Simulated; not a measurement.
# C6H5BrO: results and run times by method

C6H5BrO (SMILES C=c1cc(Br)c(=C)o1) has 13 atoms, and is taken here as neutral and with spin multiplicity 1. A run at the r²SCAN-D4/def2-SVP level (155 basis functions) needed 2.4 s, on 4 threads of an Arm Neoverse V1. Every run below took under ten seconds.

Neighbour distances: C–Br 1.87 Å, C–O 1.37 Å, C–C 1.33 to 1.46 Å, C–H 1.07 Å. Single points, computed with an electronic-structure code. Each run used 4 threads of an Arm Neoverse V1.

| Method | Basis | Energy (hartree) | Wall time | Notes |
| --- | --- | --- | --- | --- |
| r²SCAN-D4 | def2-SVP (155 functions) | −2880.25596 | 2.4 s | no search from other starts |
| HF | STO-3G (58 functions) | −2845.76974 | 0.26 s |  |

No cost ratio is given, since the runs differ in settings.

The r²SCAN-D4/def2-SVP run was launched with `dft run input.yaml --threads 4 --pin off --max-ram 7830MiB --events-out events.jsonl --progress --plain --runs-dir runs`.

Each time is the wall time of a single run on a host shared with other jobs, which makes it rough. The program was a development build of December 2026, and later builds may differ in speed. Unless noted, its times include a search for a lower state from other starts. Results belong to these settings; their convergence is not shown here.
